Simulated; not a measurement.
# How long does CCSD(T) take for CrCl2?

CrCl2 has 3 atoms, and is taken here as neutral and with spin multiplicity 1. A run at the CCSD(T)/def2-TZVPP level (148 basis functions) took 40 s, on 2 threads of an Intel Xeon 6975P-C (Granite Rapids), building on an earlier run. Every run below took under a minute.

Neighbour distances: Cr–Cl 2.09 Å. Single points, computed with an electronic-structure code. Settings: no search from other starts; started from an earlier run. Hardware for each run: 2 threads of an Intel Xeon 6975P-C (Granite Rapids).

| Method | Basis | Energy (hartree) | Correlation energy (hartree) | HOMO–LUMO gap (eV) | Wall time | Notes |
| --- | --- | --- | --- | --- | --- | --- |
| LDA | def2-TZVP (119 functions) | −1959.68230 | – | – | 1.2 s |  |
| PBE-D4 | def2-TZVP (119 functions) | −1964.30163 | – | – | 2.1 s |  |
| B97M-V | def2-TZVP (119 functions) | −1964.41819 | – | 1.04 | 9.5 s |  |
| r²SCAN-D4 | def2-TZVP (119 functions) | −1964.80783 | – | 0.52 | 5.5 s |  |
| HF | def2-TZVP (119 functions) | −1962.32169 | – | 12.40 | 2.1 s |  |
| B3LYP-D4 | def2-TZVP (119 functions) | −1964.95944 | – | 2.85 | 3.4 s |  |
| HSE06-D4 | def2-TZVP (119 functions) | −1964.35122 | – | 2.65 | 3.7 s |  |
| ωB97M-V | def2-TZVP (119 functions) | −1964.79514 | – | 8.74 | 15 s |  |
| PBE-QIDH | def2-TZVP (119 functions) | −1964.04110 | – | – | 3.5 s | 15 frozen orbitals |
| MP2 | def2-TZVP (119 functions) | −1963.06175 | −0.74005 | – | 6.0 s | 15 frozen orbitals |
| CCSD(T) | def2-TZVPP (148 functions) | −1963.24510 | −0.91887 | – | 40 s | 15 frozen orbitals |

No ratio to PBE-D4/def2-TZVP is drawn for the higher levels, because of different settings or a start from an earlier run.

The CCSD(T)/def2-TZVPP run was launched with `dft run in.yaml --threads 2 --pin off --events-out ev --progress --plain --max-ram 4352MiB`.

Times are wall-clock times, each measured once on a host shared with other jobs, which makes it rough. The times of the program are those of a development build of December 2026. The results hold for the settings shown, and need not be converged.
